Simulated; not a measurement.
# What PBE and RPA@PBE cost for Au4H6

Au4H6 has 10 atoms, and is taken here with a charge of −1 and with spin multiplicity 2. A run at the RPA@PBE/def2-TZVPD level (226 basis functions) finished in 27 s, on 4 threads of an Arm Neoverse V1, building on an earlier run. Every run below took under a minute.

Neighbour distances: Au–Au 2.78 to 2.88 Å, Au–H 1.61 to 1.80 Å. Single points, run with an electronic-structure code. Settings: def2-TZVPD (226 functions); unrestricted; no search from other starts; core potential; started from an earlier run. Each run used 4 threads of an Arm Neoverse V1.

| Method | Energy (hartree) | Correlation energy (hartree) | Wall time | Notes |
| --- | --- | --- | --- | --- |
| PBE-D4 | −546.85772 | – | 9.5 s | also forces |
| revPBE-D4 | −547.05696 | – | 8.5 s |  |
| r²SCAN-D4 | −546.93274 | – | 20 s |  |
| PBE0-D4 | −546.65642 | – | 18 s |  |
| ωB97M-V | −546.28018 | – | 50 s |  |
| B2PLYP | −545.87746 | – | 26 s | no frozen orbitals |
| MP2 | −544.60687 | −1.94370 | 16 s | no frozen orbitals |
| RPA@PBE | −545.07857 | −2.52595 | 27 s | no frozen orbitals |

No ratio to PBE-D4 is drawn for the higher levels, since the runs differ in settings.

The RPA@PBE run was launched with `dft run in.yaml --threads 4 --pin off --events-out ev --progress --plain --max-ram 4787MiB`.

Each time is the wall time of a single run on a host shared with other jobs, which makes it rough. The program was a development build of December 2026, and later builds may differ in speed. The results hold for the settings shown, and need not be converged.
